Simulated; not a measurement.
# C2H4AlOSb: results and run times by method

C2H4AlOSb has 9 atoms, and is taken here with a charge of +1 and with spin multiplicity 2. A run at the B3LYP/def2-mTZVPP level (140 basis functions) took 9.0 s, on 4 threads of an Intel Xeon 6975P-C (Granite Rapids). Every run below took under a minute.

Neighbour distances include: Sb–O 2.03 Å, Al–C 1.87 Å, C–O 1.27 Å, C–C 1.22 Å. Single points with forces, run with an electronic-structure code. Settings: core potential. Hardware for each run: 4 threads of an Intel Xeon 6975P-C (Granite Rapids).
- B3LYP (def2-mTZVPP, 140 functions; restricted open-shell): 9.0 s; energy −636.28045 hartree
- r²SCAN50-D3(BJ) (def2-mTZVP, 132 functions; unrestricted; density fitting): 12 s; energy −636.02318 hartree

No cost ratio is given, since the runs differ in settings.

The B3LYP/def2-mTZVPP run was launched with `dft run in.yaml --threads 4 --pin off --events-out ev --progress --plain --max-ram 10444MiB`.

Each time is the wall time of a single run on a shared host, where other jobs can slow it. The program was a development build of December 2026, and later builds may differ in speed. Unless noted, its times include a search for a lower state from other starts. Results belong to these settings; their convergence is not shown here.
